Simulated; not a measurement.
CH8B2S at 3 levels of theory: results, times and hardware

CH8B2S has 12 atoms, and is taken here with a charge of +1 and with spin multiplicity 2. A run at the PBE0-D4/def2-TZVP level (178 basis functions) finished in 4.3 s, on 4 threads of an Intel Xeon at 2.7 GHz, building on an earlier run. Every run below took under ten seconds.

Neighbour distances include: C–S 1.83 Å, B–S 1.92 Å, B–B 1.98 Å, C–H 1.10 Å. Single points, computed with an electronic-structure code. Settings: def2-TZVP (178 functions); unrestricted; no search from other starts; started from an earlier run. Each one ran with 4 threads of an Intel Xeon at 2.7 GHz.

Method     Energy (hartree)  Wall time
PBE-D4     −490.16301        3.8 s
r²SCAN-D4  −490.38767        5.5 s
PBE0-D4    −490.21326        4.3 s

No ratio to PBE-D4 is drawn for r²SCAN-D4 or PBE0-D4, because of a start from an earlier run.

The PBE0-D4 run was launched with:
    dft run in.yaml --threads 4 --pin off --events-out ev --progress --plain --max-ram 3916MiB

Each time is the wall time of a single run on a shared host, where other jobs can slow it. The program was a development build of December 2026, and later builds may differ in speed. Results belong to these settings; their convergence is not shown here.
